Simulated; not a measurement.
Timings for Si8H14: PBE, PBE0 and more

Si8H14 has 22 atoms, and is taken here with a charge of −1 and with spin multiplicity 2. A run at the PBE0-D4/def2-TZVP level (380 basis functions) needed 48 s, on 4 threads of an Intel Xeon Platinum 8581C (Emerald Rapids). Every run below took under a minute.

Neighbour distances: Si–Si 2.29 to 2.72 Å, Si–H 1.49 to 1.72 Å. Single points, run with an electronic-structure code. Settings: def2-TZVP (380 functions); unrestricted; no search from other starts. Hardware for each run: 4 threads of an Intel Xeon Platinum 8581C (Emerald Rapids).

Method     Energy (hartree)  Wall time  Notes
PBE-D4     −2323.24792       14 s       started from an earlier run
r²SCAN-D4  −2324.21508       27 s       started from an earlier run
PBE0-D4    −2323.47337       48 s

No ratio to PBE-D4 is drawn for r²SCAN-D4 or PBE0-D4, because of different settings or a start from an earlier run. The highest filled level lies above zero in at least one run, where the extra charge is then held only by the finite basis.

The PBE0-D4 run was launched with:
    dft run in.yaml --threads 4 --pin off --events-out ev --progress --plain --max-ram 6963MiB

Times are wall-clock times, each measured once on a shared host, where other jobs can slow it. The times of the program are those of a development build of December 2026. The results hold for the settings shown, and need not be converged.
